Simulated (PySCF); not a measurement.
# C7H5FO2 at 2 levels of theory: results, times and hardware

C7H5FO2 (SMILES C=Cc1cc(F)oc(=O)c1) has 15 atoms, and is taken here as neutral and with spin multiplicity 1. A TDDFT calculation at the PBE0/def2-SVPD level (249 basis functions) finished in 51 s in PySCF, on 1 thread of an Arm Neoverse V2. Every run below took under a minute.

Neighbour distances: C–F 1.33 Å, C–O 1.20 to 1.41 Å, C–C 1.33 to 1.45 Å, C–H 1.07 to 1.08 Å. TDDFT calculation with polarisability, run with PySCF 2.14.0 (with in-house routines). Settings: def2-SVPD (249 functions); density fitting. PBE0 (6 singlets and 2 triplets) took 51 s on 1 thread of an Arm Neoverse V2. Result: lowest singlet excitation 4.09 eV, HOMO–LUMO gap 4.69 eV.

Another geometry was used too. Neighbour distances: C–F 1.31 Å, C–O 1.19 to 1.42 Å, C–C 1.34 to 1.46 Å, C–H 1.09 Å. TDDFT calculation with polarisability, run with PySCF 2.14.0 (with in-house routines). Settings: def2-SVPD (249 functions); density fitting; continuum solvent, methanol. B3LYP (6 singlets) took 47 s on 1 thread of an Intel Xeon Platinum 8488C (Sapphire Rapids). Result: lowest singlet excitation 4.03 eV, HOMO–LUMO gap 4.41 eV.

Each time is the wall time of a single run on a host shared with other jobs, which makes it rough. Results belong to these settings; their convergence is not shown here.
